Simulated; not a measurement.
# What r²SCAN and CCSD(T) cost for C4H6N2O2

C4H6N2O2 (SMILES COc1nnc(C)o1) has 14 atoms, and is taken here as neutral and with spin multiplicity 1. A run at the CCSD(T)/def2-SVP level (142 basis functions) needed 30 s, on 4 threads of an Arm Neoverse V2. Every run below took under a minute.

Neighbour distances include: C–O 1.32 to 1.43 Å, N–N 1.39 Å, C–N 1.29 Å, C–C 1.48 Å. Single points, computed with an electronic-structure code. Each run used 4 threads of an Arm Neoverse V2.

| Method | Basis | Energy (hartree) | Correlation energy (hartree) | Wall time | Notes |
| --- | --- | --- | --- | --- | --- |
| MP2 | def2-TZVPP (332 functions) | −415.21446 | −1.50676 | 7.5 s | 8 frozen orbitals |
| CCSD(T) | def2-SVP (142 functions) | −414.52721 | −1.30496 | 30 s | 8 frozen orbitals |

No cost ratio is given, since the runs differ in settings.

Another geometry was used too. Neighbour distances include: C–O 1.31 to 1.42 Å, N–N 1.36 Å, C–N 1.28 to 1.29 Å, C–C 1.48 Å. Single point, run with an electronic-structure code. Settings: def2-SVP (142 functions); no search from other starts. r²SCAN-D4 took 1.4 s on 4 threads of an Arm Neoverse V2. Result: energy −415.41280 hartree.

The CCSD(T)/def2-SVP run was launched with `dft run input.yaml --threads 4 --pin off --max-ram 7830MiB --events-out events.jsonl --progress --plain --runs-dir runs`.

Each time is the wall time of a single run on a shared host, where other jobs can slow it. The program was a development build of December 2026, and later builds may differ in speed. Unless noted, its times include a search for a lower state from other starts. The results hold for the settings shown, and need not be converged.
